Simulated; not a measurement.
# The cost of calculations on C2H5GeLi

C2H5GeLi (SMILES [Li][GeH2][CH]=C) has 9 atoms, and is taken here as neutral and with spin multiplicity 1. A run at the CCSD(T)/def2-TZVPP level (199 basis functions) needed 4.7 min, on 8 threads of an Arm Neoverse N1. Every run below took under five minutes.

Neighbour distances include: Ge–C 2.04 Å, Li–Ge 2.36 Å, C–C 1.40 Å, Ge–H 1.49 to 1.55 Å. The geometry need not be a minimum. Single points with forces, run with an electronic-structure code. Settings: def2-TZVPP (199 functions). Hardware for each run: 8 threads of an Arm Neoverse N1.

| Method | Energy (hartree) | Correlation energy (hartree) | HOMO–LUMO gap (eV) | Dipole (D) | Wall time | Notes |
| --- | --- | --- | --- | --- | --- | --- |
| PBE-D4 | −2163.20456 | – | – | 5.78 | 1.9 s |  |
| B97M-V | −2163.29406 | – | – | 6.00 | 7.5 s |  |
| r²SCAN-D4 | −2163.59032 | – | – | 6.00 | 3.6 s |  |
| BHLYP-D4 | −2163.58821 | – | – | 6.02 | 2.7 s |  |
| PBE0-D4 | −2163.27413 | – | 4.39 | 5.92 | 3.3 s |  |
| ωB97M-V | −2163.48213 | – | – | 6.02 | 8.5 s |  |
| CCSD(T) | −2162.06242 | −0.69567 | – | – | 4.7 min | 11 frozen orbitals |

On like hardware and at like settings, r²SCAN-D4 took about 1.9 times as long as PBE-D4, ωB97M-V about 4.6 times and CCSD(T) about 150 times.

The CCSD(T) run was launched with `dft run in.yaml --threads 8 --pin off --events-out ev --progress --plain --max-ram 10444MiB`.

Times are wall-clock times, each measured once on a shared host, where other jobs can slow it. The program was a development build of December 2026, and later builds may differ in speed. Unless noted, its times include a search for a lower state from other starts. Results belong to these settings; their convergence is not shown here.
